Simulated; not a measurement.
How long does r²SCAN take for CH7GaMgSi?

CH7GaMgSi has 11 atoms, and is taken here as neutral and with spin multiplicity 1. A run at the r²SCAN-D4/def2-SVP level (117 basis functions) took 3.3 s, on 2 threads of an Arm Neoverse V1.

Neighbour distances include: Ga–Si 2.64 Å, Si–C 1.96 Å, Mg–C 2.71 Å, Si–H 1.50 Å. Single points, run with an electronic-structure code. Each one ran with 2 threads of an Arm Neoverse V1.

Method     Basis                     Energy (hartree)  Wall time  Notes
r²SCAN-D4  def2-SVP (117 functions)  −2456.12924       3.3 s      no search from other starts
HF         STO-3G (48 functions)     −2424.90833       1.2 s

No ratio is drawn from the two times, since the runs differ in settings.

The r²SCAN-D4/def2-SVP run was launched with:
    dft run input.yaml --threads 2 --pin off --max-ram 4350MiB --events-out events.jsonl --progress --plain --runs-dir runs

Times are wall-clock times, each measured once on a host shared with other jobs, which makes it rough. The program was a development build of December 2026, and later builds may differ in speed. Unless noted, its times include a search for a lower state from other starts. Results belong to these settings; their convergence is not shown here.
